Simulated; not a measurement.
# The cost of calculations on C6H6OSi

C6H6OSi (SMILES C#Cc1occc1[SiH3]) has 14 atoms, and is taken here as neutral and with spin multiplicity 1. A run at the CCSD(T)/def2-SVP level (146 basis functions) took 2.3 min, on 2 threads of an AMD EPYC (Zen 3). Every run below took under five minutes.

Neighbour distances include: Si–C 1.87 Å, C–O 1.35 to 1.37 Å, C–C 1.21 to 1.44 Å, Si–H 1.49 Å. Single points, computed with an electronic-structure code. Hardware for each run: 2 threads of an AMD EPYC (Zen 3).
- MP2 (def2-TZVPP, 343 functions; 12 frozen orbitals): 65 s; energy −595.80709 hartree, correlation energy −1.28398 hartree
- CCSD(T) (def2-SVP, 146 functions; 12 frozen orbitals): 2.3 min; energy −595.22046 hartree, correlation energy −1.14390 hartree

No ratio is drawn from the two times, since the runs differ in settings.

Another geometry was used too. Neighbour distances include: Si–C 1.87 Å, C–O 1.34 to 1.35 Å, C–C 1.20 to 1.42 Å, Si–H 1.46 Å. Single point, computed with an electronic-structure code. Settings: def2-SVP (146 functions); no search from other starts. r²SCAN-D4 took 8.1 s on 2 threads of an AMD EPYC (Zen 3). Result: energy −596.34811 hartree, HOMO–LUMO gap 3.99 eV.

The CCSD(T)/def2-SVP run was launched with `dft run input.yaml --threads 2 --pin off --max-ram 5220MiB --events-out events.jsonl --progress --plain --runs-dir runs`.

Each time is the wall time of a single run on a host shared with other jobs, which makes it rough. The program was a development build of December 2026, and later builds may differ in speed. Unless noted, its times include a search for a lower state from other starts. The results hold for the settings shown, and need not be converged.
